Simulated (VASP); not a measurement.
# The cost of calculations on BaZnF3

The system is a crystal of composition BaZnF3. A run at the HSE06 level (5 atoms, 3×3×3 k mesh) needed 10 min in VASP, with 1 MPI rank on an AMD EPYC (Zen 4).

Cell: 5 atoms, space group Pm-3m, edges of 4.045 Å, angles of 90°, 13.24 Å³ per atom. Single points, computed with VASP 6.6.1. Settings: no spin polarisation.

| Method | Basis | k mesh | Gap (eV) | Pressure (GPa) | Wall time | Hardware |
| --- | --- | --- | --- | --- | --- | --- |
| PBE | PAW (Ba_sv, F, Zn), 600 eV | 5×5×5 | none | 23.5 | 12 s | 1 MPI rank, Intel Xeon |
| HSE06 | PAW (Ba_sv, F, Zn), 520 eV | 3×3×3 | none | 19.8 | 10 min | 1 MPI rank, AMD EPYC (Zen 4) |

No ratio is drawn from the two times, since the runs differ in hardware and settings. The time of HSE06 includes a first step with PBE, which took 11 s.

Each step of the HSE06 run was launched with `mpirun -np 1 vasp_std > vasp.out`.

Each time is the wall time of a single run on a shared host, where other jobs can slow it. The 3×3×3 mesh is coarse, and a denser one would cost more. The results hold for the settings shown, and need not be converged.
